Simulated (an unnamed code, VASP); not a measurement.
# BaGeSi at 2 levels of theory: results, times and hardware

The system is a crystal of composition BaGeSi. A relaxation of cell and atoms at the r²SCAN+rVV10 level (12 atoms, 4×4×4 k mesh) finished in 36 s in the unnamed code, on 4 threads of an Intel Xeon 6975P-C (Granite Rapids).

Starting cell: 12 atoms, space group P2_13, edges of 6.766 Å, angles of 90°, 25.81 Å³ per atom. Relaxation of cell and atoms, computed with the unnamed code. Further output: fields on a grid. Settings: plane waves to 500 eV with PAW; a 4×4×4 k mesh; no spin polarisation. r²SCAN+rVV10 took 36 s on 4 threads of an Intel Xeon 6975P-C (Granite Rapids). Result: relaxed volume 26.29 Å³/atom, gap 0.29 eV.

The cell is the same as at the start above. Single point with forces and stress, run with VASP 6.6.1. Settings: plane waves to 500 eV with PAW (Ba_sv, Ge_d, Si); a 4×4×4 k mesh; no spin polarisation; PBEsol. Result: gap 0.04 eV, pressure 0.5 GPa, largest force 0.040 eV/Å.

The r²SCAN+rVV10 run was launched with `dft run input.yaml --threads 4 --pin off --max-ram 4608MiB --backend cpu --events-out ev --progress --plain --runs-dir out`.

Times are wall-clock times, each measured once on a host shared with other jobs, which makes it rough. The unnamed code was a development build of December 2026, and later builds may differ in speed. Gaps are read on the k mesh, which can miss the band edges. The results hold for the settings shown, and need not be converged.
